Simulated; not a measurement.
# CH2AlF: results and run times by method

CH2AlF (SMILES F[CH-][AlH]) has 5 atoms, and is taken here with a charge of −1 and with spin multiplicity 2. A run at the CCSD(T)/def2-SVPD level (83 basis functions) needed 17 s, on 1 thread of an Arm Neoverse V1.

Neighbour distances: Al–C 1.95 Å, C–F 1.41 Å, Al–H 1.67 Å, C–H 1.11 Å. Single points, run with an electronic-structure code. Settings: unrestricted. Hardware for each run: 1 thread of an Arm Neoverse V1.

| Method | Basis | Energy (hartree) | Correlation energy (hartree) | Wall time | Notes |
| --- | --- | --- | --- | --- | --- |
| MP2 | def2-TZVPPD (159 functions) | −380.84288 | −0.46637 | 16 s | 7 frozen orbitals |
| CCSD(T) | def2-SVPD (83 functions) | −380.55914 | −0.43027 | 17 s | 7 frozen orbitals |

No cost ratio is given, since the runs differ in settings. ⟨S²⟩ of the unrestricted determinant reaches 1.25, against 0.75 for a pure spin state. The T1 diagnostic reaches 0.052, so coupled cluster is less dependable here than usual.

Another geometry was used too. Neighbour distances: Al–C 1.94 Å, C–F 1.46 Å, Al–H 1.73 Å, C–H 1.12 Å. Single point, computed with an electronic-structure code. Settings: def2-SVPD (83 functions); unrestricted; no search from other starts. r²SCAN-D4 took 3.9 s on 1 thread of an Arm Neoverse V1. Result: energy −381.23640 hartree.

The CCSD(T)/def2-SVPD run was launched with `dft run input.yaml --threads 1 --pin off --max-ram 2610MiB --events-out events.jsonl --progress --plain --runs-dir runs`.

Each time is the wall time of a single run on a shared host, where other jobs can slow it. The times of the program are those of a development build of December 2026. Unless noted, its times include a search for a lower state from other starts. The results hold for the settings shown, and need not be converged.
